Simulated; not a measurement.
# Timings for Mg10H6O13: PBE, PBE0 and more

Mg10H6O13 has 29 atoms, and is taken here with a charge of +1 and with spin multiplicity 2. A run at the PBE0-D4/def2-TZVP level (759 basis functions) finished in 15 s, on one NVIDIA H100 GPU and 2 threads of an AMD EPYC 7R13 (Zen 3). Every run below took under a minute.

Neighbour distances: Mg–Mg 2.67 to 3.51 Å, Mg–O 1.90 to 2.29 Å, O–H 0.97 to 0.98 Å. Single points, run with an electronic-structure code. Settings: def2-TZVP (759 functions); unrestricted; no search from other starts; density fitting. Hardware for each run: one NVIDIA H100 GPU and 2 threads of an AMD EPYC 7R13 (Zen 3).

| Method | Energy (hartree) | Wall time | Notes |
| --- | --- | --- | --- |
| PBE-D4 | −2981.70222 | 8.5 s | started from an earlier run |
| PBE0-D4 | −2981.82943 | 15 s |  |
| r²SCAN0-D4 | −2983.01338 | 16 s | started from an earlier run |

No ratio to PBE-D4 is drawn for PBE0-D4 or r²SCAN0-D4, because of different settings or a start from an earlier run.

The PBE0-D4 run was launched with `dft run in.yaml --threads 2 --pin off --events-out ev --progress --plain --max-ram 22528MiB --backend cuda --devices 0, --max-vram 18GiB`.

Each time is the wall time of a single run on a host shared with other jobs, which makes it rough. Other jobs may have used the GPU too. The times of the program are those of a development build of December 2026. The results hold for the settings shown, and need not be converged.
